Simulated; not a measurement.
# Ni20S2 at 3 levels of theory: results, times and hardware

The system is a slab of composition Ni20S2. A run at the r²SCAN level (22 atoms, 5×7×1 k mesh) took 41 s, on one NVIDIA H100 GPU and 2 threads of an AMD EPYC 7R13 (Zen 3).

Cell: 22 atoms, edges of 7.040, 4.978 and 21.478 Å, angles of 90°. Single points with forces, computed with an electronic-structure code. Settings: a 5×7×1 k mesh; spin-polarised. Hardware for each run: one NVIDIA H100 GPU and 2 threads of an AMD EPYC 7R13 (Zen 3).

| Method | Basis | Gap (eV) | Largest force (eV/Å) | Net moment (μB) | Wall time |
| --- | --- | --- | --- | --- | --- |
| PBE | PAW, 420 eV | none | 0.866 | 12.05 | 25 s |
| PBEsol | PAW, 420 eV | none | 0.984 | 11.88 | 15 s |
| r²SCAN | PAW, 500 eV | none | 0.756 | 15.50 | 41 s |

No ratio to PBE is drawn for r²SCAN, since the runs differ in settings. The forces show that the atoms are well away from equilibrium.

Each time is the wall time of a single run on a host shared with other jobs, which makes it rough. Other jobs may have used the GPU too. The times of the program are those of a development build of December 2026. Results belong to these settings; their convergence is not shown here.
